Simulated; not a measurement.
# C2H8SiSn: results and run times by method

C2H8SiSn (SMILES [SiH3][SnH]1[CH2][CH2]1) has 12 atoms, and is taken here as neutral and with spin multiplicity 1. A run at the CCSD(T)/def2-TZVPP level (266 basis functions) took 2.7 min, on 4 threads of an AMD EPYC 7R13 (Zen 3). Every run below took under five minutes.

Neighbour distances include: Sn–Si 2.63 Å, Sn–C 2.47 to 2.65 Å, C–C 1.36 Å, Sn–H 1.76 Å. Single points, run with an electronic-structure code. Settings: core potential. Hardware for each run: 4 threads of an AMD EPYC 7R13 (Zen 3).

| Method | Basis | Energy (hartree) | Correlation energy (hartree) | HOMO–LUMO gap (eV) | Dipole (D) | Wall time | Notes |
| --- | --- | --- | --- | --- | --- | --- | --- |
| LDA | def2-TZVPP (266 functions) | −582.52675 | – | 2.96 | – | 1.6 s |  |
| revPBE-D4 | def2-TZVPP (266 functions) | −584.80540 | – | 3.00 | – | 2.2 s |  |
| B97M-V | def2-TZVPP (266 functions) | −584.73924 | – | 3.15 | – | 8.0 s |  |
| r²SCAN-D4 | def2-TZVPP (266 functions) | −584.81606 | – | 3.28 | 2.26 | 4.1 s | also forces |
| BHLYP-D4 | def2-TZVPP (266 functions) | −584.69739 | – | 6.13 | – | 3.5 s |  |
| HSE06-D4 | def2-TZVPP (266 functions) | −584.58566 | – | 3.83 | – | 3.5 s |  |
| PBE0-D4 | def2-TZVPP (266 functions) | −584.59975 | – | 4.58 | – | 3.4 s |  |
| B2PLYP | def2-TZVPP (266 functions) | −584.39823 | – | – | – | 5.5 s | 11 frozen orbitals |
| MP2 | def2-QZVPP (506 functions) | −583.72490 | −1.04983 | – | – | 26 s | 11 frozen orbitals |
| RPA@PBE | def2-TZVPP (266 functions) | −583.92604 | −1.32313 | – | – | 7.0 s | 11 frozen orbitals |
| CCSD(T) | def2-TZVPP (266 functions) | −583.53941 | −0.87841 | – | – | 2.7 min | 11 frozen orbitals |

On like hardware and at like settings, B2PLYP/def2-TZVPP took about 3.5 times as long as LDA/def2-TZVPP, RPA@PBE/def2-TZVPP about 4.5 times and CCSD(T)/def2-TZVPP about 100 times. No ratio to LDA/def2-TZVPP is drawn for r²SCAN-D4/def2-TZVPP or MP2/def2-QZVPP, since the runs differ in settings.

Each time is the wall time of a single run on a host shared with other jobs, which makes it rough. The program was a development build of December 2026, and later builds may differ in speed. Unless noted, its times include a search for a lower state from other starts. Results belong to these settings; their convergence is not shown here.
